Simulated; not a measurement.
# CH3BGaO at 2 levels of theory: results, times and hardware

CH3BGaO has 7 atoms, and is taken here with a charge of +1 and with spin multiplicity 1. A run at the r²SCAN-D4/def2-SVP level (89 basis functions) finished in 1.2 s, on 2 threads of an Arm Neoverse V2. Every run below took under ten seconds.

Neighbour distances include: Ga–O 2.23 Å, B–O 1.36 Å, B–C 1.37 Å, O–H 0.97 Å. Single points, run with an electronic-structure code. Each one ran with 2 threads of an Arm Neoverse V2.

| Method | Basis | Energy (hartree) | Wall time | Notes |
| --- | --- | --- | --- | --- |
| r²SCAN-D4 | def2-SVP (89 functions) | −2064.13532 | 1.2 s | no search from other starts |
| HF | STO-3G (36 functions) | −2037.99750 | 0.40 s |  |

No cost ratio is given, since the runs differ in settings.

The r²SCAN-D4/def2-SVP run was launched with `dft run input.yaml --threads 2 --pin off --max-ram 4350MiB --events-out events.jsonl --progress --plain --runs-dir runs`.

Times are wall-clock times, each measured once on a shared host, where other jobs can slow it. The times of the program are those of a development build of December 2026. Unless noted, its times include a search for a lower state from other starts. Results belong to these settings; their convergence is not shown here.
